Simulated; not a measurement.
# The cost of calculations on BSi3

The system is a crystal of composition BSi3. A run at the r²SCAN level (8 atoms, 12×12×12 k mesh) finished in 75 s, on 1 thread of an Arm Neoverse V2. Every run below took under five minutes.

Starting cell: 8 atoms, space group R-3m, edges of 11.814 Å, angles of 17.3°, 15.96 Å³ per atom. Relaxation of cell and atoms, run with an electronic-structure code. Settings: plane waves to 420 eV with PAW; a 5×5×5 k mesh; no spin polarisation. PBE took 26 s on 1 thread of an Arm Neoverse V2. Result: relaxed volume 16.56 Å³/atom, no gap.

Another cell: 8 atoms, space group R-3m, edges of 12.335 Å, angles of 16.5°, 16.55 Å³ per atom. Single point with forces and stress, computed with an electronic-structure code. Settings: plane waves to 500 eV with PAW; a 12×12×12 k mesh; no spin polarisation. r²SCAN took 75 s on 1 thread of an Arm Neoverse V2. Result: no gap, pressure −1.1 GPa, largest force 0.157 eV/Å.

The r²SCAN run was launched with `dft run input.yaml --threads 1 --pin off --max-ram 2560MiB --backend cpu --events-out ev --progress --plain --runs-dir out`.

Times are wall-clock times, each measured once on a shared host, where other jobs can slow it. The times of the program are those of a development build of December 2026. The results hold for the settings shown, and need not be converged.
